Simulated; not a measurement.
# Timings for C4H2F6O: r²SCAN, CCSD(T) and more

C4H2F6O (SMILES FC(F)(F)C1(C(F)(F)F)CO1) has 13 atoms, and is taken here as neutral and with spin multiplicity 1. A run at the CCSD(T)/def2-SVP level (164 basis functions) finished in 4.9 min, on 2 threads of an Intel Xeon at 2.7 GHz. Every run below took under ten minutes.

Neighbour distances: C–F 1.33 Å, C–O 1.39 to 1.41 Å, C–C 1.46 to 1.52 Å, C–H 1.09 Å. Single points, computed with an electronic-structure code. Hardware for each run: 2 threads of an Intel Xeon at 2.7 GHz.
- MP2 (def2-TZVPP, 369 functions; 11 frozen orbitals): 38 s; energy −826.80287 hartree, correlation energy −2.34312 hartree
- CCSD(T) (def2-SVP, 164 functions; 11 frozen orbitals): 4.9 min; energy −825.32228 hartree, correlation energy −1.87494 hartree

No ratio is drawn from the two times, since the runs differ in settings.

Another geometry was used too. Neighbour distances: C–F 1.33 to 1.34 Å, C–O 1.38 to 1.40 Å, C–C 1.47 to 1.53 Å, C–H 1.08 Å. Single point, run with an electronic-structure code. Settings: def2-SVP (164 functions); no search from other starts. r²SCAN-D4 took 4.5 s on 2 threads of an Intel Xeon at 2.7 GHz. Result: energy −826.88905 hartree, HOMO–LUMO gap 8.03 eV.

The CCSD(T)/def2-SVP run was launched with `dft run input.yaml --threads 2 --pin off --max-ram 5220MiB --events-out events.jsonl --progress --plain --runs-dir runs`.

Each time is the wall time of a single run on a host shared with other jobs, which makes it rough. The times of the program are those of a development build of December 2026. Unless noted, its times include a search for a lower state from other starts. Results belong to these settings; their convergence is not shown here.
